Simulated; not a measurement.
What PBEsol and HSE06 cost for C215S

The system is a supercell of composition C215S. A run at the HSE06 level (216 atoms, 1×1×1 shifted k mesh) took 54 s, on one NVIDIA GB200 GPU and 8 threads of an Arm Neoverse V2. Every run below took under a minute.

Cell: 216 atoms, edges of 10.661 Å, angles of 90°, 5.61 Å³ per atom. Single point with forces, populations and analysis of states, run with an electronic-structure code. Settings: plane waves to 420 eV with PAW; a 1×1×1 shifted k mesh; no spin polarisation; symmetry off. HSE06 took 54 s on one NVIDIA GB200 GPU and 8 threads of an Arm Neoverse V2. Result: gap 1.90 eV, largest force 0.338 eV/Å.

Starting cell: 216 atoms, edges of 10.661 Å, angles of 90°, 5.61 Å³ per atom. Its atoms' positions may differ from those above. Relaxation of the atoms, run with an electronic-structure code. Further output: populations. Settings: plane waves to 420 eV with PAW; a 1×1×1 shifted k mesh; no spin polarisation; symmetry off. PBEsol took 19 s on one NVIDIA GB200 GPU and 8 threads of an Arm Neoverse V2. Result: gap 0.94 eV.

The HSE06 run was launched with:
    dft run in.yaml --threads 8 --pin off --max-ram 118750MiB --runs-dir r --events-out ev --progress --plain --backend cuda --devices 0, --max-vram 170GiB

Times are wall-clock times, each measured once on a shared host, where other jobs can slow it. Other jobs may have used the GPU too. The times of the program are those of a development build of December 2026. Gaps lie between the cell's highest filled and lowest empty level on the k mesh. Results belong to these settings; their convergence is not shown here.
